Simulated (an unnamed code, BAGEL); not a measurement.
# What r²SCAN and B3LYP cost for C3H5O

C3H5O has 9 atoms, and is taken here with a charge of +1 and with spin multiplicity 1. A run at the B3LYP/cc-pVDZ level (81 basis functions) finished in 9.3 s in BAGEL, on 1 thread of an Intel Xeon Platinum 8488C (Sapphire Rapids). Every run below took under a minute.

Neighbour distances: C–O 1.23 Å, C–C 1.41 to 1.47 Å, C–H 1.08 to 1.11 Å. Single points, computed with BAGEL 1.2.2. Settings: cc-pVDZ (81 functions); density fitting with qzvpp-jkfit. Each run used 1 thread of an Intel Xeon Platinum 8488C (Sapphire Rapids).
- HF: 1.4 s; energy −191.02456 hartree, HOMO–LUMO gap 11.71 eV
- B3LYP: 9.3 s; energy −192.16497 hartree, HOMO–LUMO gap 2.35 eV
- PBE0: 10 s; energy −191.93804 hartree, HOMO–LUMO gap 2.81 eV

No ratio to HF is drawn for B3LYP or PBE0, because of a very short run.

Neighbour distances at the start: C–O 1.12 Å, C–C 1.38 to 1.56 Å, C–H 1.09 to 1.10 Å. Geometry optimisation, computed with the unnamed code. Settings: def2-SVP (81 functions). r²SCAN-D4 took 26 s on 2 threads of an Intel Xeon Platinum 8259CL (Cascade Lake). Result: energy −191.98862 hartree.

The B3LYP/cc-pVDZ run was launched with `BAGEL_NUM_THREADS=1 BAGEL dft.json > dft.out`.

Each time is the wall time of a single run on a shared host, where other jobs can slow it. The unnamed code was a development build of December 2026, and later builds may differ in speed. Unless noted, its times include a search for a lower state from other starts. Results belong to these settings; their convergence is not shown here.
